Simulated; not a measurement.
# Timings for Y5Sc3O12: PBEsol and HSE06

The system is a periodic cell of composition Y5Sc3O12. A run at the HSE06 level (80 atoms, 1×1×1 shifted k mesh) took 41 s, on one NVIDIA H100 GPU and 4 threads of an AMD EPYC 7R13 (Zen 3).

Cell: 80 atoms, space group P1, edges of 10.263 Å, angles of 90°, 13.51 Å³ per atom. Single point with forces, populations and analysis of states, run with an electronic-structure code. Settings: plane waves to 420 eV with PAW; a 1×1×1 shifted k mesh; no spin polarisation; symmetry off. HSE06 took 41 s on one NVIDIA H100 GPU and 4 threads of an AMD EPYC 7R13 (Zen 3). Result: gap 6.03 eV, largest force 0.059 eV/Å.

Starting cell: 80 atoms, space group P1, edges of 10.257 Å, angles of 90°, 13.49 Å³ per atom. Relaxation of the atoms and part of the cell, computed with an electronic-structure code. Further output: populations and fields on a grid. Settings: plane waves to 420 eV with PAW; a 1×1×1 shifted k mesh; no spin polarisation; symmetry off. PBEsol took 12 s on one NVIDIA H100 GPU and 4 threads of an AMD EPYC 7R13 (Zen 3). Result: relaxed volume 13.51 Å³/atom, gap 4.34 eV.

The HSE06 run was launched with `dft run in.yaml --threads 4 --pin off --max-ram 42750MiB --runs-dir r --events-out ev --progress --plain --backend cuda --devices 0, --max-vram 37GiB`.

Each time is the wall time of a single run on a shared host, where other jobs can slow it. Other jobs may have used the GPU too. The times of the program are those of a development build of December 2026. Gaps are read on the k mesh, which can miss the band edges. The results hold for the settings shown, and need not be converged.
